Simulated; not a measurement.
Timings for CH5AlIN: BLYP, CCSD(T) and more

CH5AlIN (SMILES [CH3][Al]([NH2])[I]) has 9 atoms, and is taken here as neutral and with spin multiplicity 1. A run at the CCSD(T)/def2-TZVPP level (224 basis functions) took 31 s, on 4 threads of an AMD EPYC 9R45 (Zen 5). Every run below took under a minute.

Neighbour distances include: Al–I 2.49 Å, Al–N 1.76 Å, Al–C 1.94 Å, N–H 1.01 Å. Single points, run with an electronic-structure code. Settings: core potential. Each one ran with 4 threads of an AMD EPYC 9R45 (Zen 5).

Method        Basis                       Energy (hartree)  Correlation energy (hartree)  HOMO–LUMO gap (eV)  Dipole (D)  Wall time  Notes
BLYP-D4       def2-TZVPP (224 functions)  −636.08605        –                             5.04                –           0.65 s
revPBE-D4     def2-TZVPP (224 functions)  −636.14144        –                             5.18                –           0.65 s
B97M-V        def2-TZVPP (224 functions)  −636.08761        –                             5.66                –           2.2 s
r²SCAN-D4     def2-TZVPP (224 functions)  −636.20666        –                             5.79                2.41        1.3 s      also forces
CAM-B3LYP-D4  def2-TZVPP (224 functions)  −636.13740        –                             9.31                –           1.7 s
HSE06-D4      def2-TZVPP (224 functions)  −635.94677        –                             6.40                –           1.0 s
PBE0-D4       def2-TZVPP (224 functions)  −635.96018        –                             7.16                –           0.90 s
PBE-QIDH      def2-TZVPP (224 functions)  −635.70410        –                             –                   –           1.6 s      11 frozen orbitals
MP2           def2-QZVPP (416 functions)  −635.16110        −1.17026                      –                   –           4.5 s      11 frozen orbitals
RPA@PBE       def2-TZVPP (224 functions)  −635.33389        −1.39692                      –                   –           1.8 s      11 frozen orbitals
CCSD(T)       def2-TZVPP (224 functions)  −634.97003        −0.99211                      –                   –           31 s       11 frozen orbitals

With matching settings and hardware, PBE-QIDH/def2-TZVPP took about 0.71 times as long as B97M-V/def2-TZVPP, RPA@PBE/def2-TZVPP about 0.80 times and CCSD(T)/def2-TZVPP about 14 times. A ratio under one can come from fewer iterations or a quieter host. No ratio to B97M-V/def2-TZVPP is drawn for PBE0-D4/def2-TZVPP or MP2/def2-QZVPP, because of different settings or a very short run.

The CCSD(T)/def2-TZVPP run was launched with:
    dft run in.yaml --threads 4 --pin off --events-out ev --progress --plain --max-ram 10444MiB

Each time is the wall time of a single run on a shared host, where other jobs can slow it. The times of the program are those of a development build of December 2026. Unless noted, its times include a search for a lower state from other starts. The results hold for the settings shown, and need not be converged.
